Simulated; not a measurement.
# Timings for C2H8BSe: r²SCAN, CCSD(T) and more

C2H8BSe (SMILES CB[SeH+]C) has 12 atoms, and is taken here with a charge of +1 and with spin multiplicity 1. A run at the CCSD(T)/def2-SVP level (114 basis functions) finished in 23 s, on 2 threads of an Intel Xeon at 2.5 GHz (Skylake/Cascade Lake). Every run below took under a minute.

Neighbour distances include: C–Se 1.96 Å, B–Se 2.05 Å, B–C 1.52 Å, Se–H 1.48 Å. Single points, run with an electronic-structure code. Each run used 2 threads of an Intel Xeon at 2.5 GHz (Skylake/Cascade Lake).

| Method | Basis | Energy (hartree) | Correlation energy (hartree) | HOMO–LUMO gap (eV) | Wall time | Notes |
| --- | --- | --- | --- | --- | --- | --- |
| PBE0 | def2-TZVPD (240 functions) | −2506.77146 | – | 6.98 | 17 s | also forces |
| MP2 | def2-TZVPP (253 functions) | −2505.43712 | −0.72567 | – | 13 s | 12 frozen orbitals |
| CCSD(T) | def2-SVP (114 functions) | −2504.97482 | −0.67794 | – | 23 s | 12 frozen orbitals |

No ratio to PBE0/def2-TZVPD is drawn for MP2/def2-TZVPP or CCSD(T)/def2-SVP, since the runs differ in settings.

Another geometry was used too. Neighbour distances include: C–Se 1.95 Å, B–Se 2.01 Å, B–C 1.53 Å, Se–H 1.46 Å. Single point, computed with an electronic-structure code. Settings: def2-SVP (114 functions); no search from other starts. r²SCAN-D4 took 3.9 s on 2 threads of an Intel Xeon at 2.5 GHz (Skylake/Cascade Lake). Result: energy −2506.70531 hartree.

The CCSD(T)/def2-SVP run was launched with `dft run input.yaml --threads 2 --pin off --max-ram 4350MiB --events-out events.jsonl --progress --plain --runs-dir runs`.

Times are wall-clock times, each measured once on a host shared with other jobs, which makes it rough. The times of the program are those of a development build of December 2026. Unless noted, its times include a search for a lower state from other starts. The results hold for the settings shown, and need not be converged.
